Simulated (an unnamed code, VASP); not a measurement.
# TaAg2: results and run times by method

The system is a crystal of composition TaAg2. A relaxation of cell and atoms at the r²SCAN level (3 atoms, 6×6×8 k mesh) finished in 15 s in the unnamed code, on 1 thread of an Intel Xeon 6975P-C (Granite Rapids).

Starting cell: 3 atoms, space group P6/mmm, edges of 4.836, 4.836 and 2.846 Å, angles of 90°, 90° and 120°, 19.21 Å³ per atom. Relaxation of cell and atoms, computed with the unnamed code. Settings: plane waves to 500 eV with PAW; a 6×6×8 k mesh; no spin polarisation. r²SCAN took 15 s on 1 thread of an Intel Xeon 6975P-C (Granite Rapids). Result: relaxed volume 17.02 Å³/atom, no gap.

Starting cell: 3 atoms, space group P6/mmm, edges of 3.824, 3.824 and 4.129 Å, angles of 90°, 90° and 120°, 17.43 Å³ per atom. Relaxation of cell and atoms, run with VASP 6.6.1. Settings: plane waves to 500 eV with PAW (Ag, Ta_pv); a 6×6×4 k mesh; no spin polarisation. PBE result: relaxed volume 17.48 Å³/atom, no gap.

The r²SCAN run was launched with `dft run input.yaml --threads 1 --pin off --max-ram 2560MiB --backend cpu --events-out ev --progress --plain --runs-dir out`.

Times are wall-clock times, each measured once on a host shared with other jobs, which makes it rough. The unnamed code was a development build of December 2026, and later builds may differ in speed. Results belong to these settings; their convergence is not shown here.
